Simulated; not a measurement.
# Timings for Ag3H4: PBE, CCSD(T) and more

Ag3H4 has 7 atoms, and is taken here as neutral and with spin multiplicity 2. A run at the CCSD(T)/def2-SVP level (113 basis functions) took 4.7 min, on 4 threads of an Arm Neoverse N1, building on an earlier run. Every run below took under five minutes.

Neighbour distances: Ag–Ag 2.73 to 2.80 Å, Ag–H 1.79 to 1.87 Å, H–H 0.76 Å. No bond of normal length joins Ag3H2 and H2, which come within 2.34 Å. Single points, run with an electronic-structure code. Settings: unrestricted; no search from other starts; core potential; started from an earlier run. Hardware for each run: 4 threads of an Arm Neoverse N1.

| Method | Basis | Energy (hartree) | Correlation energy (hartree) | Dipole (D) | Wall time | Notes |
| --- | --- | --- | --- | --- | --- | --- |
| PBE-D4 | def2-TZVP (144 functions) | −443.39347 | – | 0.57 | 6.0 s | also forces |
| r²SCAN-D4 | def2-TZVP (144 functions) | −443.50828 | – | – | 12 s |  |
| HF | def2-TZVP (144 functions) | −440.62140 | – | – | 3.2 s |  |
| PBE0-D4 | def2-TZVP (144 functions) | −443.33350 | – | – | 4.3 s |  |
| r²SCAN0-D4 | def2-TZVP (144 functions) | −443.38088 | – | – | 13 s |  |
| CCSD(T) | def2-SVP (113 functions) | −441.62445 | −1.10814 | – | 4.7 min | no frozen orbitals |

No ratio to PBE-D4/def2-TZVP is drawn for the higher levels, since the runs differ in settings.

The CCSD(T)/def2-SVP run was launched with `dft run in.yaml --threads 4 --pin off --events-out ev --progress --plain --max-ram 3916MiB`.

Each time is the wall time of a single run on a shared host, where other jobs can slow it. The program was a development build of December 2026, and later builds may differ in speed. The results hold for the settings shown, and need not be converged.
